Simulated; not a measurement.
# The cost of calculations on BeH2O

BeH2O (SMILES [BeH][OH]) has 4 atoms, and is taken here as neutral and with spin multiplicity 3, which need not be its ground state. A run at the PBE0/def2-TZVPD level (80 basis functions) needed 6.3 s, on 1 thread of an Intel Xeon Platinum 8259CL (Cascade Lake). Every run below took under a minute.

Neighbour distances: Be–O 1.41 Å, O–H 0.95 Å, Be–H 1.34 Å. Single point, computed with an electronic-structure code. Settings: def2-TZVPD (80 functions); unrestricted. PBE0 took 6.3 s on 1 thread of an Intel Xeon Platinum 8259CL (Cascade Lake). Result: energy −90.88626 hartree.

Another geometry was used too. Neighbour distances: Be–O 1.37 Å, O–H 0.94 Å, Be–H 1.26 Å. Single point, run with an electronic-structure code. Settings: def2-SVP (33 functions); unrestricted; no search from other starts. r²SCAN-D4 took 19 s on 1 thread of an Intel Xeon Platinum 8259CL (Cascade Lake). Result: energy −90.80851 hartree.

The PBE0/def2-TZVPD run was launched with `dft run input.yaml --threads 1 --pin off --max-ram 2610MiB --events-out events.jsonl --progress --plain --runs-dir runs`.

Times are wall-clock times, each measured once on a shared host, where other jobs can slow it. The program was a development build of December 2026, and later builds may differ in speed. Unless noted, its times include a search for a lower state from other starts. The results hold for the settings shown, and need not be converged.
